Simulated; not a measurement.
# What PBE and HSE06 cost for BaF2

The system is a crystal of composition BaF2. A run at the HSE06 level (3 atoms, 6×6×6 k mesh) needed 37 s, on 2 threads of an Arm Neoverse V2.

Cell: 3 atoms, space group Fm-3m, edges of 4.418 Å, angles of 60°, 20.31 Å³ per atom. Single points with forces, stress, populations and fields on a grid, computed with an electronic-structure code. Settings: no spin polarisation. Each run used 2 threads of an Arm Neoverse V2.
- PBE (plane waves to 420 eV with PAW; 10×10×10 mesh; also bands on a path, DOS and Bader charges): 19 s; gap 6.73 eV, pressure 0.0 GPa
- r²SCAN (plane waves to 500 eV with PAW; 10×10×10 mesh): 10 s; gap 7.31 eV, pressure −1.4 GPa
- HSE06 (plane waves to 420 eV with PAW; 6×6×6 mesh): 37 s; gap 8.67 eV, pressure −1.0 GPa

No ratio to PBE is drawn for r²SCAN or HSE06, since the runs differ in settings.

The HSE06 run was launched with `dft run input.yaml --threads 2 --pin off --max-ram 2662MiB --backend cpu --events-out ev --progress --plain --runs-dir out`.

Times are wall-clock times, each measured once on a host shared with other jobs, which makes it rough. The times of the program are those of a development build of December 2026. Gaps are read on the k mesh, which can miss the band edges. Results belong to these settings; their convergence is not shown here.
